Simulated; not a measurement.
# Timings for YSn6O16: PBE, HSE06 and more

The system is a supercell of composition YSn6O16 with a charge of −4 per cell. A run at the HSE06 level (23 atoms, 1×1×1 shifted k mesh) took 2.9 min, on 8 threads of an Intel Xeon at 2.5 GHz (Skylake/Cascade Lake). Every run below took under five minutes.

Cell: 23 atoms, edges of 6.827, 6.827 and 6.476 Å, angles of 90°, 13.12 Å³ per atom. Single points with forces, computed with an electronic-structure code. Settings: spin-polarised; total moment held. Each one ran with 8 threads of an Intel Xeon at 2.5 GHz (Skylake/Cascade Lake).

| Method | Basis | k mesh | Gap (eV) | Largest force (eV/Å) | Net moment (μB) | Wall time |
| --- | --- | --- | --- | --- | --- | --- |
| LDA | PAW (an earlier set), 420 eV | 1×1×1 shifted | 0.06 | 0.609 | 1.00 | 9.0 s |
| PBE | PAW (an earlier set), 420 eV | 2×2×2 shifted | 0.24 | 0.071 | 1.00 | 17 s |
| r²SCAN | PAW (an earlier set), 500 eV | 1×1×1 shifted | 0.35 | 1.137 | 1.00 | 21 s |
| HSE06 | PAW (an earlier set), 420 eV | 1×1×1 shifted | 1.37 | 3.003 | 1.00 | 2.9 min |

No ratio to PBE is drawn for r²SCAN or HSE06, since the runs differ in settings. The gap is 1.31 eV wider with HSE06 than with LDA.

The HSE06 run was launched with `dft run input.yaml --threads 8 --pin off --max-ram 19783MiB --backend cpu --events-out ev --progress --plain --runs-dir out`.

Times are wall-clock times, each measured once on a shared host, where other jobs can slow it. The times of the program are those of a development build of December 2026. With spin, its times can include a search for a lower state. Gaps lie between the cell's highest filled and lowest empty level on the k mesh. The 1×1×1 mesh is coarse, and a denser one would cost more. The results hold for the settings shown, and need not be converged.
